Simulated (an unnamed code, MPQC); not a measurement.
# How long does B3LYP take for CH3Na?

CH3Na has 5 atoms, and is taken here with a charge of −1 and with spin multiplicity 2. A run at the B3LYP/cc-pVDZ level (47 basis functions) finished in 56 s in MPQC, on 1 thread of an Arm Neoverse V1, building on an earlier run. Every run below took under a minute.

Neighbour distances: Na–C 2.30 Å, C–H 1.09 Å. Single point, computed with MPQC 2.3.1. Settings: cc-pVDZ (47 functions); unrestricted; started from an earlier run. B3LYP took 56 s on 1 thread of an Arm Neoverse V1. Result: energy −202.18514 hartree.

Neighbour distances: Na–C 2.30 Å, C–H 1.09 Å. Single point with forces, run with the unnamed code. Settings: cc-pVTZ (106 functions); unrestricted. revPBE took 4.0 s on 2 threads of an AMD EPYC 7R13 (Zen 3). Result: energy −202.14049 hartree.

The B3LYP/cc-pVDZ run was launched with `mpqc input.in > input.out`.

Times are wall-clock times, each measured once on a shared host, where other jobs can slow it. The times of the unnamed code are those of a development build of December 2026. Unless noted, its times include a search for a lower state from other starts. The results hold for the settings shown, and need not be converged.
